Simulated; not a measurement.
# C5H6FNO at 2 levels of theory: results, times and hardware

C5H6FNO (SMILES N#CC1(F)CCCO1) has 14 atoms, and is taken here as neutral and with spin multiplicity 1. A run at the r²SCAN-D4/def2-SVP level (142 basis functions) finished in 3.9 s, on 2 threads of an Arm Neoverse V2. Every run below took under ten seconds.

Neighbour distances include: C–F 1.40 Å, C–O 1.38 to 1.43 Å, C–N 1.14 Å, C–C 1.46 to 1.54 Å. Single points, run with an electronic-structure code. Each one ran with 2 threads of an Arm Neoverse V2.
- r²SCAN-D4 (def2-SVP, 142 functions; no search from other starts): 3.9 s; energy −423.38757 hartree, HOMO–LUMO gap 6.92 eV
- HF (STO-3G, 46 functions): 0.30 s; energy −416.14652 hartree

No ratio is drawn from the two times, since the runs differ in settings.

The r²SCAN-D4/def2-SVP run was launched with `dft run input.yaml --threads 2 --pin off --max-ram 5220MiB --events-out events.jsonl --progress --plain --runs-dir runs`.

Times are wall-clock times, each measured once on a shared host, where other jobs can slow it. The times of the program are those of a development build of December 2026. Unless noted, its times include a search for a lower state from other starts. Results belong to these settings; their convergence is not shown here.
